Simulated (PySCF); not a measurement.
How long does PBE0 take for C2H2Cl3F?

C2H2Cl3F (SMILES FCC(Cl)(Cl)Cl) has 8 atoms, and is taken here as neutral and with spin multiplicity 1. An NMR calculation at the PBE0/pcSseg-1 level (133 basis functions) finished in 11 s in PySCF, on 1 thread of an Arm Neoverse V1. Every run below took under a minute.

Neighbour distances: C–Cl 1.77 to 1.78 Å, C–F 1.36 Å, C–C 1.53 Å, C–H 1.10 Å. NMR calculations with field gradients, computed with PySCF 2.14.0 (with in-house routines). Settings: density fitting.

Method  Basis                     Mean C shielding (ppm)  Mean H shielding (ppm)  HOMO–LUMO gap (eV)  Wall time  Hardware
BP86    MINI (44 functions)       130.8                   26.32                   5.63                4.3 s      1 thread, Arm Neoverse V1
PBE0    pcSseg-1 (133 functions)  79.2                    26.84                   8.08                11 s       1 thread, Arm Neoverse V1
WP04    pcSseg-1 (133 functions)  60.8                    27.17                   6.82                20 s       1 thread, Intel Xeon at 2.7 GHz

No ratio to BP86/MINI is drawn for PBE0/pcSseg-1 or WP04/pcSseg-1, since the runs differ in hardware or settings.

Times are wall-clock times, each measured once on a shared host, where other jobs can slow it. The results hold for the settings shown, and need not be converged.
